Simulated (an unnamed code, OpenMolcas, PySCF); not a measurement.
# C4H7NO: results and run times by method

C4H7NO (SMILES CC1=NCCO1) has 13 atoms, and is taken here as neutral and with spin multiplicity 1. A run at the CCSD(T)/def2-TZVPP level (284 basis functions) took 5.0 min in the unnamed code, on 4 threads of an Arm Neoverse V1.

Neighbour distances: C–O 1.36 to 1.43 Å, C–N 1.26 to 1.46 Å, C–C 1.48 to 1.54 Å, C–H 1.09 Å. Single points, computed with the unnamed code. Each one ran with 4 threads of an Arm Neoverse V1.

| Method | Basis | Energy (hartree) | Correlation energy (hartree) | HOMO–LUMO gap (eV) | Dipole (D) | Wall time | Notes |
| --- | --- | --- | --- | --- | --- | --- | --- |
| LDA | def2-TZVPP (284 functions) | −284.28662 | – | 5.34 | – | 1.4 s |  |
| revPBE-D4 | def2-TZVPP (284 functions) | −286.66530 | – | 5.44 | – | 2.5 s |  |
| B97M-V | def2-TZVPP (284 functions) | −286.69083 | – | 6.06 | – | 10 s |  |
| r²SCAN-D4 | def2-TZVPP (284 functions) | −286.55829 | – | 5.91 | 1.31 | 5.5 s | also forces |
| BHLYP-D4 | def2-TZVPP (284 functions) | −286.55769 | – | 10.11 | – | 3.3 s |  |
| HSE06-D4 | def2-TZVPP (284 functions) | −286.37852 | – | 7.03 | – | 3.5 s |  |
| PBE0-D4 | def2-TZVPP (284 functions) | −286.39439 | – | 7.81 | – | 3.0 s |  |
| PBE-QIDH | def2-TZVPP (284 functions) | −286.34296 | – | – | – | 7.0 s | 6 frozen orbitals |
| MP2 | def2-QZVPP (552 functions) | −286.14255 | −1.16626 | – | – | 32 s | 6 frozen orbitals |
| RPA@PBE | def2-TZVPP (284 functions) | −286.64514 | −1.74656 | – | – | 7.0 s | 6 frozen orbitals |
| CCSD(T) | def2-TZVPP (284 functions) | −286.13908 | −1.17579 | – | – | 5.0 min | 6 frozen orbitals |

With matching settings and hardware, PBE-QIDH/def2-TZVPP took about 4.8 times as long as LDA/def2-TZVPP, RPA@PBE/def2-TZVPP about 4.8 times and CCSD(T)/def2-TZVPP about 210 times. No ratio to LDA/def2-TZVPP is drawn for r²SCAN-D4/def2-TZVPP or MP2/def2-QZVPP, since the runs differ in settings.

Neighbour distances: C–O 1.36 to 1.43 Å, C–N 1.26 to 1.46 Å, C–C 1.48 to 1.54 Å, C–H 1.09 Å. Single points, run with OpenMolcas 26.06. Settings: cc-pVDZ (119 functions). Each one ran with 1 thread of an Arm Neoverse V1.

| Method | Energy (hartree) | Correlation energy (hartree) | HOMO–LUMO gap (eV) | Dipole (D) | Notes |
| --- | --- | --- | --- | --- | --- |
| PBE | −286.26577 | – | 5.45 | 1.22 | also forces |
| r²SCAN | −286.46072 | – | 5.95 | 1.25 | also forces |
| HF | −284.87181 | – | 15.02 | 1.31 | also forces |
| PBE0 | −286.29356 | – | 7.88 | 1.25 | also forces |
| B2PLYP | −286.32075 | – | – | – | 6 frozen orbitals |
| MP2 | −285.75780 | −0.88600 | – | – | 6 frozen orbitals |

Another geometry was used too. Neighbour distances: C–O 1.36 to 1.43 Å, C–N 1.27 to 1.45 Å, C–C 1.48 to 1.54 Å, C–H 1.10 Å. NMR calculations, run with PySCF 2.14.0 (with in-house routines). Settings: pcSseg-1 (137 functions); density fitting. Hardware for each run: 1 thread of an Arm Neoverse V1.

| Method | Mean C shielding (ppm) | Mean H shielding (ppm) | HOMO–LUMO gap (eV) |
| --- | --- | --- | --- |
| KT3 | 107.9 | 28.31 | 5.52 |
| B3LYP | 100.6 | 28.37 | 7.31 |

The CCSD(T)/def2-TZVPP run was launched with `dft run in.yaml --threads 4 --pin off --events-out ev --progress --plain --max-ram 10444MiB`.

Each time is the wall time of a single run on a shared host, where other jobs can slow it. The times of the unnamed code are those of a development build of December 2026. Unless noted, its times include a search for a lower state from other starts. Results belong to these settings; their convergence is not shown here.
